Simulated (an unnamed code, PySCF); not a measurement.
# C6H3F: results and run times by method

C6H3F (SMILES C#CC=C(F)C#C) has 10 atoms, and is taken here as neutral and with spin multiplicity 1. A run at the MP2/def2-TZVPP level (259 basis functions) needed 9.9 s in the unnamed code, on 2 threads of an Intel Xeon at 2.7 GHz.

Neighbour distances: C–F 1.33 Å, C–C 1.21 to 1.42 Å, C–H 1.07 to 1.09 Å. NMR calculations, computed with PySCF 2.14.0 (with in-house routines). Settings: pcSseg-2 (294 functions); density fitting. Each one ran with 1 thread of an Arm Neoverse V2.

| Method | Mean C shielding (ppm) | Mean H shielding (ppm) | HOMO–LUMO gap (eV) |
| --- | --- | --- | --- |
| BP86 | 74.3 | 27.04 | 3.25 |
| OPBE | 82.3 | 26.99 | 3.29 |
| B97-2 | 80.8 | 27.20 | 4.78 |
| mPW1PW91 | 78.3 | 27.12 | 5.05 |
| ωB97X-D | 79.4 | 27.26 | 8.44 |

On like hardware and at like settings, ωB97X-D took about as long as BP86.

Another geometry was used too. Neighbour distances: C–F 1.34 Å, C–C 1.22 to 1.42 Å, C–H 1.07 to 1.09 Å. Single points, run with the unnamed code. Hardware for each run: 2 threads of an Intel Xeon at 2.7 GHz.

| Method | Basis | Energy (hartree) | Correlation energy (hartree) | Wall time | Notes |
| --- | --- | --- | --- | --- | --- |
| MP2 | def2-TZVPP (259 functions) | −329.51031 | −1.15602 | 9.9 s | 7 frozen orbitals |
| CCSD(T) | def2-SVP (113 functions) | −328.98309 | −1.01050 | 15 s | 7 frozen orbitals |

No ratio is drawn from the two times, since the runs differ in settings.

Another geometry was used too. Neighbour distances: C–F 1.35 Å, C–C 1.20 to 1.41 Å, C–H 1.05 to 1.08 Å. Single point, run with the unnamed code. Settings: def2-SVP (113 functions); no search from other starts. r²SCAN-D4 took 1.8 s on 2 threads of an Intel Xeon at 2.7 GHz. Result: energy −329.68248 hartree.

The MP2/def2-TZVPP run was launched with `dft run input.yaml --threads 2 --pin off --max-ram 4350MiB --events-out events.jsonl --progress --plain --runs-dir runs`.

Times are wall-clock times, each measured once on a host shared with other jobs, which makes it rough. The unnamed code was a development build of December 2026, and later builds may differ in speed. Unless noted, its times include a search for a lower state from other starts. The results hold for the settings shown, and need not be converged.
